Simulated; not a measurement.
# What r²SCAN and CCSD(T) cost for C2H7BClGa

C2H7BClGa has 12 atoms, and is taken here as neutral and with spin multiplicity 1. A run at the CCSD(T)/def2-SVP level (127 basis functions) took 36 s, on 2 threads of an Intel Xeon at 2.5 GHz (Skylake/Cascade Lake). Every run below took under a minute.

Neighbour distances include: Ga–Cl 2.78 Å, Ga–C 1.99 to 2.01 Å, C–Cl 1.85 Å, B–C 1.53 Å. Single points, computed with an electronic-structure code. Each run used 2 threads of an Intel Xeon at 2.5 GHz (Skylake/Cascade Lake).

| Method | Basis | Energy (hartree) | Correlation energy (hartree) | Wall time | Notes |
| --- | --- | --- | --- | --- | --- |
| MP2 | def2-TZVPP (281 functions) | −2488.14667 | −0.87554 | 20 s | 17 frozen orbitals |
| CCSD(T) | def2-SVP (127 functions) | −2487.54313 | −0.79291 | 36 s | 17 frozen orbitals |

No ratio is drawn from the two times, since the runs differ in settings.

Another geometry was used too. Neighbour distances include: Ga–Cl 2.40 Å, Ga–C 2.03 to 2.06 Å, C–Cl 1.84 Å, B–C 1.54 Å. Single point, computed with an electronic-structure code. Settings: def2-SVP (127 functions); no search from other starts. r²SCAN-D4 took 5.1 s on 2 threads of an Intel Xeon at 2.5 GHz (Skylake/Cascade Lake). Result: energy −2489.71974 hartree, HOMO–LUMO gap 5.19 eV.

The CCSD(T)/def2-SVP run was launched with `dft run input.yaml --threads 2 --pin off --max-ram 5220MiB --events-out events.jsonl --progress --plain --runs-dir runs`.

Times are wall-clock times, each measured once on a shared host, where other jobs can slow it. The times of the program are those of a development build of December 2026. Unless noted, its times include a search for a lower state from other starts. Results belong to these settings; their convergence is not shown here.
